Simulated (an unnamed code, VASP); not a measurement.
# LaAgSO: results and run times by method

The system is a periodic cell of composition LaAgSO. A relaxation of the atoms at the r²SCAN level (32 atoms, 2×2×2 shifted k mesh) finished in 2.1 min in the unnamed code, on 8 threads of an Arm Neoverse V1.

Starting cell: 32 atoms, space group P1, edges of 8.138, 8.138 and 9.101 Å, angles of 90°, 18.83 Å³ per atom. Relaxation of the atoms, run with the unnamed code. Settings: plane waves to 500 eV with PAW; a 2×2×2 shifted k mesh; no spin polarisation. r²SCAN took 2.1 min on 8 threads of an Arm Neoverse V1. Result: gap 2.63 eV.

Another cell: 32 atoms, edges of 8.062, 8.062 and 8.848 Å, angles of 90°, 17.97 Å³ per atom. Single point with forces and stress, run with VASP 6.6.1. Settings: plane waves to 600 eV with PAW (Ag, La, O, S); a 2×2×2 shifted k mesh; no spin polarisation; PBEsol. Result: gap 2.28 eV, pressure −0.2 GPa, largest force 0.016 eV/Å.

The r²SCAN run was launched with `dft run input.yaml --threads 8 --pin off --max-ram 14336MiB --backend cpu --events-out ev --progress --plain --runs-dir out`.

Each time is the wall time of a single run on a host shared with other jobs, which makes it rough. The times of the unnamed code are those of a development build of December 2026. Gaps are read on the k mesh, which can miss the band edges. Results belong to these settings; their convergence is not shown here.
